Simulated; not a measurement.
# K2F2 at 11 levels of theory: results, times and hardware

K2F2 has 4 atoms, and is taken here as neutral and with spin multiplicity 5, which need not be its ground state. A run at the CCSD(T)/def2-TZVPP level (128 basis functions) took 12 s, on 4 threads of an Arm Neoverse V2, building on an earlier run. Every run below took under a minute.

No bond of normal length joins K, K, F and F, which come within 4.12 Å. Single points, run with an electronic-structure code. Settings: unrestricted; no search from other starts. Each one ran with 4 threads of an Arm Neoverse V2.

| Method | Basis | Energy (hartree) | Correlation energy (hartree) | Wall time | Notes |
| --- | --- | --- | --- | --- | --- |
| LDA | def2-TZVP (128 functions) | −1394.55962 | – | 1.8 s | started from an earlier run |
| PBE-D4 | def2-TZVP (128 functions) | −1398.73333 | – | 3.7 s | started from an earlier run |
| r²SCAN-D4 | def2-TZVP (128 functions) | −1399.20144 | – | 10 s | started from an earlier run |
| HF | STO-3G (36 functions) | −1382.13083 | – | 0.15 s |  |
| LC-ωPBE | def2-TZVP (128 functions) | −1398.95028 | – | 6.0 s | started from an earlier run |
| r²SCAN0-D4 | def2-TZVP (128 functions) | −1399.19267 | – | 11 s | started from an earlier run |
| r²SCANh-D4 | def2-TZVP (128 functions) | −1399.19785 | – | 11 s | started from an earlier run |
| B2PLYP | def2-TZVP (128 functions) | −1398.95669 | – | 11 s | 12 frozen orbitals; started from an earlier run |
| MP2 | def2-TZVP (128 functions) | −1397.84233 | −0.71741 | 3.6 s | 12 frozen orbitals; started from an earlier run |
| RPA@PBE | def2-TZVP (128 functions) | −1398.27927 | −1.17926 | 8.5 s | 12 frozen orbitals; started from an earlier run |
| CCSD(T) | def2-TZVPP (128 functions) | −1397.90132 | −0.77640 | 12 s | 12 frozen orbitals; started from an earlier run |

No ratio to PBE-D4/def2-TZVP is drawn for the higher levels, because of different settings or a start from an earlier run.

The CCSD(T)/def2-TZVPP run was launched with `dft run in.yaml --threads 4 --pin off --events-out ev --progress --plain --max-ram 3916MiB`.

Times are wall-clock times, each measured once on a shared host, where other jobs can slow it. The times of the program are those of a development build of December 2026. Results belong to these settings; their convergence is not shown here.
